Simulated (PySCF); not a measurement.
# Hg2Br2 at 4 levels of theory: results, times and hardware

Hg2Br2 has 4 atoms, and is taken here as neutral and with spin multiplicity 1. A run at the ωB97X level (128 basis functions) finished in 12 s in PySCF, on 2 threads of an Arm Neoverse V1, building on an earlier run.

Neighbour distances: Hg–Br 2.44 Å. No bond of normal length joins HgBr2 and Hg, which come within 4.46 Å. Single points with forces, computed with PySCF 2.14.0. Settings: Hg def2-SVP with ECP60, Br def2-SVP (128 functions); density fitting; started from an earlier run. Hardware for each run: 2 threads of an Arm Neoverse V1.

| Method | Energy (hartree) | HOMO–LUMO gap (eV) | Dipole (D) | Wall time |
| --- | --- | --- | --- | --- |
| BLYP | −5454.77451 | 3.30 | 0.18 | 6.4 s |
| TPSS | −5454.50529 | 3.31 | 0.23 | 7.6 s |
| r²SCAN | −5454.88280 | 3.56 | 0.27 | 8.1 s |
| ωB97X | −5454.87243 | 8.96 | 0.34 | 12 s |

No ratio to BLYP is drawn for TPSS, r²SCAN or ωB97X, because of a start from an earlier run.

The ωB97X run was launched with `OMP_NUM_THREADS=2 python run.py`.

Each time is the wall time of a single run on a shared host, where other jobs can slow it. The results hold for the settings shown, and need not be converged.
